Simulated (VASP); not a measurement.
Timings for TiAu2: PBE, PBE0 and more

The system is a crystal of composition TiAu2. A run at the PBE0 level (3 atoms, 5×5×2 k mesh) needed 31 min in VASP, with 1 MPI rank on an AMD EPYC 7R13 (Zen 3).

Cell: 3 atoms, space group P-3m1, edges of 3.141, 3.141 and 6.717 Å, angles of 90°, 90° and 120°, 19.13 Å³ per atom. Single points with forces and stress, computed with VASP 6.6.1. Settings: no spin polarisation.

Method  Basis                          k mesh  Gap (eV)  Pressure (GPa)  Largest force (eV/Å)  Wall time  Hardware                                         Notes
PBE     PAW (Au, Ti_sv), 500 eV        6×6×4   none      −2.8            0.568                 22 s       1 MPI rank, AMD EPYC (Zen 5)
r²SCAN  PAW (Au, Ti_sv), 520 eV        8×8×4   none      −4.8            0.408                 62 s       1 MPI rank, Intel Xeon 6975P-C (Granite Rapids)
PBE0    PAW (Au_sv_GW, Ti_sv), 400 eV  5×5×2   0.92      −8.6            0.367                 31 min     1 MPI rank, AMD EPYC 7R13 (Zen 3)                also fields on a grid

No ratio to PBE is drawn for r²SCAN or PBE0, since the runs differ in hardware and settings. The times of r²SCAN and PBE0 include a first step with PBE, which took 14 s and 19 s.

Each step of the PBE0 run was launched with:
    mpirun -np 1 vasp_std > vasp.out

Times are wall-clock times, each measured once on a host shared with other jobs, which makes it rough. Gaps are read on the k mesh, which can miss the band edges. The results hold for the settings shown, and need not be converged.
